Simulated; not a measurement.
# The cost of calculations on FeSi15C16

The system is a supercell of composition FeSi15C16 with a charge of −1 per cell. A run at the HSE06 level (32 atoms, 1×1×1 shifted k mesh) needed 42 s, on 8 threads of an Arm Neoverse V2, building on an earlier run.

Cell: 32 atoms, edges of 7.586 Å, angles of 109.5°, 10.50 Å³ per atom. Single points with forces, computed with an electronic-structure code. Settings: a 1×1×1 shifted k mesh; spin-polarised; total moment held.
- PBE (plane waves to 550 eV with PAW (an earlier set)): 4.5 s on 8 threads of an Arm Neoverse V2; gap 0.22 eV, largest force 0.001 eV/Å, net moment 3.00 μB
- r²SCAN (plane waves to 500 eV with PAW (an earlier set)): 8.5 s on 8 threads of an Arm Neoverse V2; gap 0.22 eV, largest force 0.245 eV/Å, net moment 3.00 μB
- HSE06 (plane waves to 420 eV with PAW (an earlier set); started from an earlier run; also populations, field gradients and analysis of states): 42 s on 8 threads of an Arm Neoverse V2; largest force 0.415 eV/Å
- HSE06 (plane waves to 420 eV with PAW (an earlier set); started from an earlier run; also populations, field gradients and analysis of states): 35 s on one NVIDIA H100 GPU and 2 threads of an AMD EPYC 7R13 (Zen 3); largest force 0.415 eV/Å

No ratio to PBE is drawn for r²SCAN, HSE06 (CPU) or HSE06 (GPU), since the runs differ in hardware or settings. At one k point in this cell, the results of HSE06 (CPU) and HSE06 (GPU) may be off.

The HSE06 (CPU) run was launched with `dft run input.yaml --threads 8 --pin off --max-ram 19783MiB --backend cpu --events-out ev --progress --plain --runs-dir out`.

Times are wall-clock times, each measured once on a host shared with other jobs, which makes it rough. Other jobs may have used the GPU too. The times of the program are those of a development build of December 2026. With spin, its times can include a search for a lower state. Gaps lie between the cell's highest filled and lowest empty level on the k mesh. The 1×1×1 mesh is coarse, and a denser one would cost more. Some runs may not have reached the lowest state. Results belong to these settings; their convergence is not shown here.
